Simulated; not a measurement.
NiSi53 at 3 levels of theory: results, times and hardware

The system is a supercell of composition NiSi53 with a charge of −2 per cell. A run at the HSE06 level (54 atoms, 1×1×1 shifted k mesh) needed 6.1 min, on 8 threads of an AMD EPYC 7R43 (Zen 3), building on an earlier run. Every run below took under ten minutes.

Cell: 54 atoms, edges of 11.603 Å, angles of 60°, 20.46 Å³ per atom. Single points with forces, run with an electronic-structure code. Settings: no spin polarisation. Hardware for each run: 8 threads of an AMD EPYC 7R43 (Zen 3).

Method  Basis                         k mesh         Gap (eV)  Largest force (eV/Å)  Wall time  Notes
PBE     PAW (an earlier set), 420 eV  2×2×2 shifted  none      0.006                 15 s       started from an earlier run; also populations and analysis of states
r²SCAN  PAW (an earlier set), 500 eV  2×2×2 shifted  none      0.070                 40 s
HSE06   PAW (an earlier set), 420 eV  1×1×1 shifted  –         0.588                 6.1 min    started from an earlier run; also populations and analysis of states

No ratio to PBE is drawn for r²SCAN or HSE06, since the runs differ in settings. At one k point in this cell, the results of HSE06 may be off.

The HSE06 run was launched with:
    dft run input.yaml --threads 8 --pin off --max-ram 18841MiB --backend cpu --events-out ev --progress --plain --runs-dir out

Times are wall-clock times, each measured once on a shared host, where other jobs can slow it. The times of the program are those of a development build of December 2026. The results hold for the settings shown, and need not be converged.
